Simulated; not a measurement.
# P2 at 15 levels of theory: results, times and hardware

P2 has 2 atoms, and is taken here as neutral and with spin multiplicity 5, which need not be its ground state. A run at the CCSD(T)/def2-QZVPP level (140 basis functions) finished in 10 s, on one NVIDIA H100 GPU and 2 threads of an AMD EPYC 7R13 (Zen 3). Every run below took under a minute.

Neighbour distances: P–P 2.06 Å. Single points, run with an electronic-structure code.

| Method | Basis | Energy (hartree) | Correlation energy (hartree) | Wall time | Hardware | Notes |
| --- | --- | --- | --- | --- | --- | --- |
| PBE | cc-pVDZ (36 functions) | −682.22098 | – | 5.5 s | 1 thread, Intel Xeon at 2.5 GHz | unrestricted |
| revPBE | cc-pVDZ (36 functions) | −682.41171 | – | 4.4 s | 1 thread, Intel Xeon at 2.5 GHz | unrestricted |
| r²SCAN | cc-pVDZ (36 functions) | −682.48813 | – | 10 s | 1 thread, Intel Xeon at 2.5 GHz | unrestricted |
| HF | cc-pVDZ (36 functions) | −681.39027 | – | 2.0 s | 1 thread, Intel Xeon at 2.5 GHz | unrestricted |
| B3LYP | cc-pVDZ (36 functions) | −682.57057 | – | 3.8 s | 1 thread, Intel Xeon at 2.5 GHz | unrestricted |
| PBE0 | cc-pVDZ (36 functions) | −682.28574 | – | 3.0 s | 1 thread, Intel Xeon at 2.5 GHz | unrestricted |
| ωB97M-V | cc-pVDZ (36 functions) | −682.49439 | – | 8.0 s | 1 thread, Intel Xeon at 2.5 GHz | unrestricted |
| B2PLYP | cc-pVDZ (36 functions) | −682.27812 | – | 3.9 s | 1 thread, Intel Xeon at 2.5 GHz | 10 frozen orbitals; unrestricted |
| RPA@PBE | cc-pVDZ (36 functions) | −681.65944 | −0.28248 | 7.0 s | 1 thread, Intel Xeon at 2.5 GHz | 10 frozen orbitals; unrestricted |
| FIC-NEVPT4(SD)(4,8) | 6-31G (26 functions) | −682.81706 | – | 1.5 s | 1 thread, Arm Neoverse V2 | frozen core; restricted open-shell; no search from other starts; scalar-relativistic |
| CCSD(T) | cc-pVDZ (36 functions) | −681.56972 | −0.17945 | 7.0 s | 1 thread, Intel Xeon at 2.5 GHz | 10 frozen orbitals; unrestricted |
| CCSD(T) | def2-QZVPP (140 functions) | −681.67406 | −0.25048 | 10 s | 1 × NVIDIA H100 + 2 threads, AMD EPYC 7R13 (Zen 3) | 10 frozen orbitals; unrestricted |
| CCSDT | 6-31G (26 functions) | −681.33120 | −0.07355 | 0.93 s | 1 thread, Arm Neoverse V2 | 10 frozen orbitals; unrestricted; no search from other starts |
| CCSDT(Q) | cc-pVDZ (36 functions) | −681.57105 | −0.18078 | 22 s | 1 thread, Intel Xeon at 2.5 GHz | 10 frozen orbitals; unrestricted |
| CCSDTQ | 6-31G (26 functions) | −681.35447 | −0.05717 | 20 s | 1 thread, Arm Neoverse V2 | 10 frozen orbitals; unrestricted |
| full CI | 6-31G (26 functions) | −681.35447 | – | 15 s | 1 thread, Arm Neoverse V2 | 10 frozen orbitals; restricted open-shell |

No ratio to PBE/cc-pVDZ is drawn for the higher levels, because of different hardware or settings or searches for a lower state. CCSDT(Q)/cc-pVDZ lies 1.33 millihartree below CCSD(T)/cc-pVDZ. A busy host probably lengthened several of these runs.

The CCSD(T)/def2-QZVPP run was launched with `dft run in.yaml --threads 2 --pin off --events-out ev --progress --plain --max-ram 23808MiB --backend cuda --devices 0, --max-vram 18GiB`.

Times are wall-clock times, each measured once on a host shared with other jobs, which makes it rough. Other jobs may have used the GPU too. The times of the program are those of a development build of December 2026. Unless noted, its times include a search for a lower state from other starts. Results belong to these settings; their convergence is not shown here.
